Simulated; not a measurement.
The cost of calculations on Mo2SeS3

The system is a crystal of composition Mo2SeS3. A run at the HSE06 level (12 atoms, 6×6×1 k mesh) needed 1.8 min, on 4 threads of an Arm Neoverse V2. Every run below took under five minutes.

Cell: 12 atoms, space group Pmn2_1, edges of 6.357, 3.181 and 12.279 Å, angles of 90°, 90° and 120°, 17.91 Å³ per atom. Single points with bands on a path, run with an electronic-structure code. Settings: no spin polarisation. Hardware for each run: 4 threads of an Arm Neoverse V2.

Method      Basis        k mesh   Gap (eV)  Pressure (GPa)  Largest force (eV/Å)  Wall time  Notes
PBE-D3(BJ)  PAW, 420 eV  6×6×1    0.75      0.2             0.041                 6.5 s      also forces and stress
r²SCAN      PAW, 500 eV  10×10×4  0.86      2.9             0.293                 1.9 min    also forces, stress and fields on a grid
HSE06       PAW, 420 eV  6×6×1    1.27      –               –                     1.8 min    also fields on a grid

No ratio to PBE-D3(BJ) is drawn for r²SCAN or HSE06, since the runs differ in settings. From PBE-D3(BJ) to HSE06 the gap goes from 0.75 to 1.27 eV.

The HSE06 run was launched with:
    dft run input.yaml --threads 4 --pin off --max-ram 10240MiB --backend cpu --events-out ev --progress --plain --runs-dir out

Each time is the wall time of a single run on a host shared with other jobs, which makes it rough. The program was a development build of December 2026, and later builds may differ in speed. Gaps are read on the k mesh, which can miss the band edges. The results hold for the settings shown, and need not be converged.
